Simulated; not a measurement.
CuN2H8O2 at 10 levels of theory: results, times and hardware

CuN2H8O2 has 13 atoms, and is taken here as neutral and with spin multiplicity 2. A run at the CCSD(T)/def2-SVP level (127 basis functions) took 2.3 min, on 4 threads of an Arm Neoverse N1, building on an earlier run. Every run below took under five minutes.

Neighbour distances: Cu–O 1.88 Å, Cu–N 2.09 Å, O–H 0.97 Å, N–H 1.02 to 1.04 Å. Single points, computed with an electronic-structure code. Settings: unrestricted. Hardware for each run: 4 threads of an Arm Neoverse N1.

Method     Basis                       Energy (hartree)  Correlation energy (hartree)  Dipole (D)  Wall time  Notes
PBE-D4     def2-TZVP (217 functions)   −1904.91814       –                             –           7.0 s      no search from other starts; started from an earlier run
r²SCAN-D4  def2-TZVP (217 functions)   −1905.31074       –                             –           15 s       no search from other starts; started from an earlier run
HF         def2-TZVP (217 functions)   −1902.38948       –                             –           18 s       no search from other starts; started from an earlier run
B3LYP-D4   def2-TZVP (217 functions)   −1905.51778       –                             –           13 s       no search from other starts; started from an earlier run
LC-ωPBE    def2-TZVP (217 functions)   −1905.09101       –                             –           10 s       no search from other starts; started from an earlier run
PBE0-D4    def2-TZVP (217 functions)   −1904.91482       –                             5.90        16 s       no search from other starts; started from an earlier run; also forces
PBE0-DH    def2-mTZVP (143 functions)  −1904.76708       –                             –           33 s       9 frozen orbitals; also forces
MP2        def2-TZVP (217 functions)   −1903.70006       −1.31057                      –           11 s       13 frozen orbitals; no search from other starts; started from an earlier run
RPA@PBE    def2-TZVP (217 functions)   −1904.27231       −2.03688                      –           15 s       13 frozen orbitals; no search from other starts; started from an earlier run
CCSD(T)    def2-SVP (127 functions)    −1902.91205       −1.07698                      –           2.3 min    13 frozen orbitals; no search from other starts; started from an earlier run

No ratio to PBE-D4/def2-TZVP is drawn for the higher levels, because of different settings or a start from an earlier run.

The CCSD(T)/def2-SVP run was launched with:
    dft run in.yaml --threads 4 --pin off --events-out ev --progress --plain --max-ram 4787MiB

Times are wall-clock times, each measured once on a shared host, where other jobs can slow it. The program was a development build of December 2026, and later builds may differ in speed. Unless noted, its times include a search for a lower state from other starts. The results hold for the settings shown, and need not be converged.
